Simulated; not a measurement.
# What PBE and PBE0 cost for Cu3Al

Cu3Al has 4 atoms, and is taken here as neutral and with spin multiplicity 1. A run at the PBE0-D4/def2-TZVPD level (187 basis functions) needed 4.5 s, on 4 threads of an AMD EPYC 7B13 (Zen 3).

Neighbour distances: Cu–Cu 2.34 to 2.63 Å, Cu–Al 2.40 to 2.48 Å. Single points, run with an electronic-structure code. Settings: def2-TZVPD (187 functions); no search from other starts. Each one ran with 4 threads of an AMD EPYC 7B13 (Zen 3).

| Method | Energy (hartree) | HOMO–LUMO gap (eV) | Wall time | Notes |
| --- | --- | --- | --- | --- |
| PBE-D4 | −5163.19294 | – | 2.2 s | started from an earlier run |
| r²SCAN-D4 | −5163.96514 | 0.14 | 4.8 s | started from an earlier run |
| PBE0-D4 | −5163.17209 | 1.30 | 4.5 s |  |

No ratio to PBE-D4 is drawn for r²SCAN-D4 or PBE0-D4, because of different settings or a start from an earlier run.

The PBE0-D4 run was launched with `dft run in.yaml --threads 4 --pin off --events-out ev --progress --plain --max-ram 4787MiB`.

Times are wall-clock times, each measured once on a shared host, where other jobs can slow it. The program was a development build of December 2026, and later builds may differ in speed. The results hold for the settings shown, and need not be converged.
